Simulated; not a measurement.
# How long does r²SCAN take for CH2AlInO?

CH2AlInO has 6 atoms, and is taken here with a charge of +1 and with spin multiplicity 2. A run at the r²SCAN-D4/def2-SVP level (82 basis functions) finished in 6.6 s, on 1 thread of an Arm Neoverse V1. Every run below took under ten seconds.

Neighbour distances: In–C 2.65 Å, Al–O 1.66 Å, C–O 1.35 Å, C–H 1.09 Å. Single points, run with an electronic-structure code. Settings: unrestricted. Each run used 1 thread of an Arm Neoverse V1.

| Method | Basis | Energy (hartree) | Wall time | Notes |
| --- | --- | --- | --- | --- |
| r²SCAN-D4 | def2-SVP (82 functions) | −546.67227 | 6.6 s | no search from other starts; core potential |
| HF | STO-3G (48 functions) | −6034.13793 | 3.3 s |  |

No ratio is drawn from the two times, since the runs differ in settings.

The r²SCAN-D4/def2-SVP run was launched with `dft run input.yaml --threads 1 --pin off --max-ram 2610MiB --events-out events.jsonl --progress --plain --runs-dir runs`.

Times are wall-clock times, each measured once on a host shared with other jobs, which makes it rough. The times of the program are those of a development build of December 2026. Unless noted, its times include a search for a lower state from other starts. The results hold for the settings shown, and need not be converged.
